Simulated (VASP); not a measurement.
The cost of calculations on Ag2I2

The system is a supercell of composition Ag2I2. A run at the r²SCAN level (4 atoms, 4×4×3 shifted k mesh) finished in 3.0 min in VASP, with 1 MPI rank on an AMD EPYC 9R45 (Zen 5). Every run below took under five minutes.

Cell: 4 atoms, edges of 4.369, 4.558 and 7.563 Å, angles of 88.8°, 92.5° and 120.7°, 32.37 Å³ per atom. Single point with forces and stress, run with VASP 6.6.1. Settings: plane waves to 520 eV with PAW (Ag, I); a 4×4×2 k mesh; no spin polarisation. PBE took 37 s with 1 MPI rank on an AMD EPYC 9R45 (Zen 5). Result: gap 0.10 eV, pressure 8.3 GPa, largest force 4.449 eV/Å.

The forces show that the atoms are well away from equilibrium.

Another structure of this composition: 4 atoms, edges of 4.527, 4.451 and 6.006 Å, angles of 90.1°, 87.5° and 87.9°, 30.21 Å³ per atom. Single point with forces and stress, run with VASP 6.6.1. Settings: plane waves to 520 eV with PAW (Ag, I); a 4×4×3 shifted k mesh; no spin polarisation. r²SCAN took 3.0 min with 1 MPI rank on an AMD EPYC 9R45 (Zen 5). Result: no gap, pressure 14.6 GPa, largest force 5.933 eV/Å.

The forces show that the atoms are well away from equilibrium. The time of r²SCAN includes a first step with PBE, which took 33 s.

Each step of the r²SCAN run was launched with:
    mpirun -np 1 vasp_std > vasp.out

Times are wall-clock times, each measured once on a shared host, where other jobs can slow it. Gaps lie between the cell's highest filled and lowest empty level on the k mesh. The results hold for the settings shown, and need not be converged.
